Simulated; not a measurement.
# The cost of calculations on NaTa24O60

The system is a supercell of composition NaTa24O60 with a charge of −1 per cell. A run at the r²SCAN level (85 atoms, 1×1×1 k mesh) needed 6.2 s, on one NVIDIA H100 GPU and 4 threads of an AMD EPYC 7R13 (Zen 3).

Cell: 85 atoms, edges of 13.272, 13.272 and 10.709 Å, angles of 90°, 90° and 50.9°, 17.22 Å³ per atom. Single points with forces, run with an electronic-structure code. Settings: a 1×1×1 k mesh; no spin polarisation. Each run used one NVIDIA H100 GPU and 4 threads of an AMD EPYC 7R13 (Zen 3).
- PBEsol (plane waves to 420 eV with PAW (an earlier set); started from an earlier run): 5.0 s; gap 0.01 eV, largest force 0.016 eV/Å
- r²SCAN (plane waves to 500 eV with PAW (an earlier set)): 6.2 s; gap 0.01 eV, largest force 0.131 eV/Å

No ratio is drawn from the two times, since the runs differ in settings.

Times are wall-clock times, each measured once on a shared host, where other jobs can slow it. Other jobs may have used the GPU too. The times of the program are those of a development build of December 2026. Gaps lie between the cell's highest filled and lowest empty level on the k mesh. The results hold for the settings shown, and need not be converged.
